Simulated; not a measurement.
# How long does r²SCAN take for ReFe?

The system is a crystal of composition ReFe. A relaxation of cell and atoms at the r²SCAN level (2 atoms, 20×20×16 k mesh) finished in 22 min, on 1 thread of a virtual AMD Turin (Zen 5).

Starting cell: 2 atoms, space group P4/mmm, edges of 2.726, 2.726 and 3.573 Å, angles of 90°, 13.27 Å³ per atom. Relaxations of cell and atoms, run with an electronic-structure code.

| Method | Basis | k mesh | Relaxed volume (Å³/atom) | Gap (eV) | Net moment (μB) | Wall time | Hardware | Notes |
| --- | --- | --- | --- | --- | --- | --- | --- | --- |
| PBE | PAW, 420 eV | 6×6×6 | 12.61 | none | – | 7.5 s | 1 thread, Intel Xeon Platinum 8488C (Sapphire Rapids) | no spin polarisation |
| r²SCAN | PAW, 500 eV | 20×20×16 | 13.12 | none | 2.73 | 22 min | 1 thread, virtual AMD Turin (Zen 5) | spin-polarised; also populations |

No ratio is drawn from the two times, since the runs differ in hardware and settings.

The r²SCAN run was launched with `dft run input.yaml --threads 1 --pin off --max-ram 3072MiB --backend cpu --events-out ev --progress --plain --runs-dir out`.

Times are wall-clock times, each measured once on a shared host, where other jobs can slow it. The program was a development build of December 2026, and later builds may differ in speed. With spin, its times can include a search for a lower state. Some runs may not have reached the lowest state. The results hold for the settings shown, and need not be converged.
